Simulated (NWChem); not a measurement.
# Timings for C3H2F2: HF and B3LYP

C3H2F2 (SMILES FC1=C(F)C1) has 7 atoms, and is taken here as neutral and with spin multiplicity 1. A run at the B3LYP/6-31G* level (79 basis functions) took 22 s in NWChem, on 1 thread of an Intel Xeon 6975P-C (Granite Rapids). Every run below took under a minute.

Neighbour distances: C–F 1.32 Å, C–C 1.29 to 1.51 Å, C–H 1.08 Å. Single points with forces, run with NWChem 7.3.0. Hardware for each run: 1 thread of an Intel Xeon 6975P-C (Granite Rapids).
- HF (3-21G, 49 functions): 1.7 s; energy −311.78068 hartree, HOMO–LUMO gap 15.37 eV, dipole 1.29 D
- B3LYP (6-31G*, 79 functions; Cartesian functions): 22 s; energy −315.06386 hartree, HOMO–LUMO gap 7.82 eV, dipole 0.77 D

No cost ratio is given, since the runs differ in settings.

The B3LYP/6-31G* run was launched with `nwchem c3h2f2.nw > c3h2f2.out`.

Times are wall-clock times, each measured once on a host shared with other jobs, which makes it rough. The results hold for the settings shown, and need not be converged.
